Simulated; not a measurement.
# How long does CCSD(T) take for Si2PH7S?

Si2PH7S (SMILES [SiH3]P[SiH2]S) has 11 atoms, and is taken here as neutral and with spin multiplicity 1. A run at the CCSD(T)/def2-SVP level (107 basis functions) needed 5.7 s, on 2 threads of an Arm Neoverse V2. Every run below took under ten seconds.

Neighbour distances include: Si–S 2.16 Å, Si–P 2.26 to 2.27 Å, S–H 1.35 Å, P–H 1.43 Å. Single points, run with an electronic-structure code. Hardware for each run: 2 threads of an Arm Neoverse V2.

| Method | Basis | Energy (hartree) | Correlation energy (hartree) | Wall time | Notes |
| --- | --- | --- | --- | --- | --- |
| MP2 | def2-TZVPP (266 functions) | −1320.88420 | −0.59059 | 7.5 s | 20 frozen orbitals |
| CCSD(T) | def2-SVP (107 functions) | −1320.37386 | −0.54516 | 5.7 s | 20 frozen orbitals |

No ratio is drawn from the two times, since the runs differ in settings.

Another geometry was used too. Neighbour distances include: Si–S 2.15 Å, Si–P 2.23 to 2.24 Å, S–H 1.33 Å, P–H 1.38 Å. Single point, computed with an electronic-structure code. Settings: def2-SVP (107 functions); no search from other starts. r²SCAN-D4 took 2.4 s on 2 threads of an Arm Neoverse V2. Result: energy −1322.24650 hartree, HOMO–LUMO gap 5.55 eV.

The CCSD(T)/def2-SVP run was launched with `dft run input.yaml --threads 2 --pin off --max-ram 4350MiB --events-out events.jsonl --progress --plain --runs-dir runs`.

Times are wall-clock times, each measured once on a host shared with other jobs, which makes it rough. The times of the program are those of a development build of December 2026. Unless noted, its times include a search for a lower state from other starts. The results hold for the settings shown, and need not be converged.
